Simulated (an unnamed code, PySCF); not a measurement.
# What r²SCAN cost for C5H4F2O2

C5H4F2O2 (SMILES O=CC1(F)C=C(F)OC1) has 13 atoms, and is taken here as neutral and with spin multiplicity 1.

Neighbour distances: C–F 1.32 to 1.39 Å, C–O 1.19 to 1.42 Å, C–C 1.33 to 1.54 Å, C–H 1.07 to 1.10 Å. Single points, computed with the unnamed code. Hardware for each run: 4 threads of an Arm Neoverse V2.

| Method | Basis | Energy (hartree) | Wall time | Notes |
| --- | --- | --- | --- | --- |
| r²SCAN-D4 | def2-SVP (146 functions) | −542.34464 | 1.4 s | no search from other starts |
| HF | STO-3G (49 functions) | −533.06580 | 0.18 s |  |

No ratio is drawn from the two times, since the runs differ in settings.

Neighbour distances: C–F 1.32 to 1.39 Å, C–O 1.19 to 1.42 Å, C–C 1.33 to 1.54 Å, C–H 1.07 to 1.10 Å. NMR calculation, run with PySCF 2.14.0 (with in-house routines). Settings: pcSseg-1 (173 functions); density fitting; PBE0. Result: mean C shielding 58.4 ppm, mean H shielding 25.57 ppm, HOMO–LUMO gap 5.90 eV.

The r²SCAN-D4/def2-SVP run was launched with `dft run input.yaml --threads 4 --pin off --max-ram 7830MiB --events-out events.jsonl --progress --plain --runs-dir runs`.

Times are wall-clock times, each measured once on a shared host, where other jobs can slow it. The unnamed code was a development build of December 2026, and later builds may differ in speed. Unless noted, its times include a search for a lower state from other starts. The results hold for the settings shown, and need not be converged.
